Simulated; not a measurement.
# How long does HSE06 take for VSi14C16?

The system is a supercell of composition VSi14C16 with a charge of −2 per cell. A run at the HSE06 level (31 atoms, 1×1×1 shifted k mesh) needed 26 s, on one NVIDIA H100 GPU and 2 threads of an AMD EPYC 7R13 (Zen 3), building on an earlier run.

Cell: 31 atoms, edges of 7.586 Å, angles of 109.5°, 10.84 Å³ per atom. Single points with forces, computed with an electronic-structure code. Settings: a 1×1×1 shifted k mesh; spin-polarised; total moment held. Each one ran with one NVIDIA H100 GPU and 2 threads of an AMD EPYC 7R13 (Zen 3).
- LDA (plane waves to 420 eV with PAW (an earlier set)): 5.0 s; gap 0.04 eV, largest force 0.317 eV/Å, net moment 1.00 μB
- PBE (plane waves to 550 eV with PAW (an earlier set)): 3.5 s; gap 0.09 eV, largest force 0.013 eV/Å, net moment 1.00 μB
- r²SCAN (plane waves to 500 eV with PAW (an earlier set)): 4.8 s; gap 0.34 eV, largest force 0.238 eV/Å, net moment 1.00 μB
- HSE06 (plane waves to 420 eV with PAW (an earlier set); started from an earlier run; also populations, field gradients and analysis of states): 26 s; largest force 0.631 eV/Å

No ratio to PBE is drawn for r²SCAN or HSE06, since the runs differ in settings. At one k point in this cell, the results of HSE06 may be off.

Times are wall-clock times, each measured once on a host shared with other jobs, which makes it rough. Other jobs may have used the GPU too. The times of the program are those of a development build of December 2026. With spin, its times can include a search for a lower state. Gaps lie between the cell's highest filled and lowest empty level on the k mesh. The 1×1×1 mesh is coarse, and a denser one would cost more. Some runs may not have reached the lowest state. Results belong to these settings; their convergence is not shown here.
